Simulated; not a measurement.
# How long does MP2 take for InSi2NH6Cl2?

InSi2NH6Cl2 has 12 atoms, and is taken here with a charge of +1 and with spin multiplicity 2. A run at the MP2/def2-QZVPP level (599 basis functions) took 11 s, on one NVIDIA H100 GPU and 2 threads of an AMD EPYC 7R13 (Zen 3). Every run below took under five minutes.

Neighbour distances: In–Cl 2.30 Å, In–N 2.01 Å, Si–N 1.74 Å, Si–H 1.49 Å. Single points, computed with an electronic-structure code. Settings: unrestricted; core potential.

| Method | Basis | Energy (hartree) | Correlation energy (hartree) | Wall time | Hardware | Notes |
| --- | --- | --- | --- | --- | --- | --- |
| PBE-D4 | def2-TZVPP (333 functions) | −1747.01691 | – | 16 s | 1 × NVIDIA H100 + 2 threads, AMD EPYC 7R13 (Zen 3) |  |
| r²SCAN-D4 | def2-TZVPP (333 functions) | −1747.68698 | – | 17 s | 1 × NVIDIA H100 + 2 threads, AMD EPYC 7R13 (Zen 3) |  |
| HF | def2-TZVP (265 functions) | −1743.93785 | – | 60 s | 2 threads, AMD EPYC 7R13 (Zen 3) |  |
| B3LYP-D4 | def2-TZVPP (333 functions) | −1747.91305 | – | 16 s | 1 × NVIDIA H100 + 2 threads, AMD EPYC 7R13 (Zen 3) |  |
| PBE0-D4 | def2-TZVPP (333 functions) | −1747.14517 | – | 10 s | 1 × NVIDIA H100 + 2 threads, AMD EPYC 7R13 (Zen 3) |  |
| ωB97M-V | def2-TZVPP (333 functions) | −1747.57651 | – | 14 s | 1 × NVIDIA H100 + 2 threads, AMD EPYC 7R13 (Zen 3) |  |
| B2PLYP | def2-TZVPP (333 functions) | −1746.98564 | – | 7.0 s | 1 × NVIDIA H100 + 2 threads, AMD EPYC 7R13 (Zen 3) | 25 frozen orbitals |
| MP2 | def2-TZVPP (333 functions) | −1744.99588 | −1.05667 | 5.5 s | 1 × NVIDIA H100 + 2 threads, AMD EPYC 7R13 (Zen 3) | 25 frozen orbitals |
| MP2 | def2-QZVPP (599 functions) | −1745.30348 | −1.31532 | 11 s | 1 × NVIDIA H100 + 2 threads, AMD EPYC 7R13 (Zen 3) | 25 frozen orbitals |

No ratio to PBE-D4/def2-TZVPP is drawn for the higher levels, because of different settings or searches for a lower state.

The MP2/def2-QZVPP run was launched with `dft run in.yaml --threads 2 --pin off --events-out ev --progress --plain --max-ram 22528MiB --backend cuda --devices 0, --max-vram 18GiB`.

Times are wall-clock times, each measured once on a shared host, where other jobs can slow it. Other jobs may have used the GPU too. The program was a development build of December 2026, and later builds may differ in speed. Unless noted, its times include a search for a lower state from other starts. Results belong to these settings; their convergence is not shown here.
